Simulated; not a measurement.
# How long does CCSD(T) take for C3H4BFN2?

C3H4BFN2 (SMILES Bn1cncc1F) has 11 atoms, and is taken here as neutral and with spin multiplicity 1. A run at the CCSD(T)/def2-SVP level (118 basis functions) finished in 8.7 s, on 2 threads of an Intel Xeon 6975P-C (Granite Rapids). Every run below took under ten seconds.

Neighbour distances include: C–F 1.31 Å, C–N 1.29 to 1.40 Å, C–C 1.36 Å, B–N 1.43 Å. Single points, computed with an electronic-structure code. Each run used 2 threads of an Intel Xeon 6975P-C (Granite Rapids).

| Method | Basis | Energy (hartree) | Correlation energy (hartree) | Wall time | Notes |
| --- | --- | --- | --- | --- | --- |
| MP2 | def2-TZVPP (273 functions) | −350.29306 | −1.20547 | 7.5 s | 7 frozen orbitals |
| CCSD(T) | def2-SVP (118 functions) | −349.72265 | −1.04007 | 8.7 s | 7 frozen orbitals |

No cost ratio is given, since the runs differ in settings.

Another geometry was used too. Neighbour distances include: C–F 1.33 Å, C–N 1.29 to 1.38 Å, C–C 1.35 Å, B–N 1.42 Å. Single point, run with an electronic-structure code. Settings: def2-SVP (118 functions); no search from other starts. r²SCAN-D4 took 1.3 s on 2 threads of an Intel Xeon 6975P-C (Granite Rapids). Result: energy −350.46544 hartree, HOMO–LUMO gap 3.60 eV.

The CCSD(T)/def2-SVP run was launched with `dft run input.yaml --threads 2 --pin off --max-ram 5220MiB --events-out events.jsonl --progress --plain --runs-dir runs`.

Each time is the wall time of a single run on a shared host, where other jobs can slow it. The times of the program are those of a development build of December 2026. Unless noted, its times include a search for a lower state from other starts. Results belong to these settings; their convergence is not shown here.
